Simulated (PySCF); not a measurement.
What ωB97X and PBE0 cost for C6H12ClO2

C6H12ClO2 (SMILES CC(C)([O-])OCCCCl) has 21 atoms, and is taken here with a charge of −1 and with spin multiplicity 1. An NMR calculation at the PBE0/pcSseg-1 level (220 basis functions) took 41 s in PySCF, on 1 thread of an Arm Neoverse V1. Every run below took under a minute.

Neighbour distances: C–Cl 1.83 Å, C–O 1.29 to 1.56 Å, C–C 1.50 to 1.55 Å, C–H 1.10 to 1.11 Å. NMR calculation, run with PySCF 2.14.0 (with in-house routines). Settings: pcSseg-1 (220 functions); density fitting. PBE0 took 41 s on 1 thread of an Arm Neoverse V1. Result: mean C shielding 129.1 ppm, mean H shielding 29.14 ppm, HOMO–LUMO gap 4.96 eV.

The geometry is the same as above. Single point, run with PySCF 2.14.0 (with in-house routines). Settings: ma-def2-SVP (226 functions); density fitting. ωB97X-D3(BJ) took 25 s on 1 thread of an Arm Neoverse V1. Result: energy −846.30176 hartree, HOMO–LUMO gap 8.11 eV.

Each time is the wall time of a single run on a shared host, where other jobs can slow it. Results belong to these settings; their convergence is not shown here.
